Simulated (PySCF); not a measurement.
# C5H7ClO at 3 levels of theory: results, times and hardware

C5H7ClO (SMILES CC(C)(Cl)C=C=O) has 14 atoms, and is taken here as neutral and with spin multiplicity 1. An NMR calculation at the PBE0/pcSseg-1 level (161 basis functions) needed 22 s in PySCF, on 1 thread of an Arm Neoverse V2.

Neighbour distances: C–Cl 1.83 Å, C–O 1.16 Å, C–C 1.30 to 1.52 Å, C–H 1.08 to 1.09 Å. NMR calculations, computed with PySCF 2.14.0 (with in-house routines). Settings: density fitting. Each run used 1 thread of an Arm Neoverse V2.

| Method | Basis | Mean C shielding (ppm) | Mean H shielding (ppm) | HOMO–LUMO gap (eV) | Wall time | Notes |
| --- | --- | --- | --- | --- | --- | --- |
| HCTH407 | pcSseg-1 (161 functions) | 106.9 | 29.63 | 3.46 | 23 s |  |
| PBE0 | pcSseg-1 (161 functions) | 109.1 | 29.65 | 5.74 | 22 s | also field gradients and fields on a grid |
| ωB97X | 6-31G* (116 functions) | 128.4 | 30.59 | 10.42 | 13 s |  |

No ratio to HCTH407/pcSseg-1 is drawn for PBE0/pcSseg-1 or ωB97X/6-31G*, since the runs differ in settings.

Times are wall-clock times, each measured once on a shared host, where other jobs can slow it. The results hold for the settings shown, and need not be converged.
